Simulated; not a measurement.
# How long does PBE0 take for C3H9AlF3OP?

C3H9AlF3OP has 18 atoms, and is taken here with a charge of +1 and with spin multiplicity 2. A run at the PBE0-D4/def2-TZVP level (345 basis functions) needed 75 s, on 4 threads of an Intel Xeon at 2.5 GHz. Every run below took under five minutes.

Neighbour distances include: P–O 1.56 Å, Al–F 1.68 to 1.72 Å, Al–O 1.86 Å, C–P 1.81 Å. Single points, run with an electronic-structure code. Settings: unrestricted. Hardware for each run: 4 threads of an Intel Xeon at 2.5 GHz.

| Method | Basis | Energy (hartree) | Wall time | Notes |
| --- | --- | --- | --- | --- |
| BLYP-D4 | def2-TZVP (345 functions) | −1078.41151 | 51 s | no search from other starts; started from an earlier run |
| PBE | STO-3G (62 functions) | −1063.78676 | 22 s | also forces |
| PBE0-D4 | def2-TZVP (345 functions) | −1077.70856 | 75 s | no search from other starts |

No ratio to PBE/STO-3G is drawn for PBE0-D4/def2-TZVP, since the runs differ in settings.

The PBE0-D4/def2-TZVP run was launched with `dft run in.yaml --threads 4 --pin off --events-out ev --progress --plain --max-ram 4787MiB`.

Each time is the wall time of a single run on a host shared with other jobs, which makes it rough. The program was a development build of December 2026, and later builds may differ in speed. Unless noted, its times include a search for a lower state from other starts. Results belong to these settings; their convergence is not shown here.
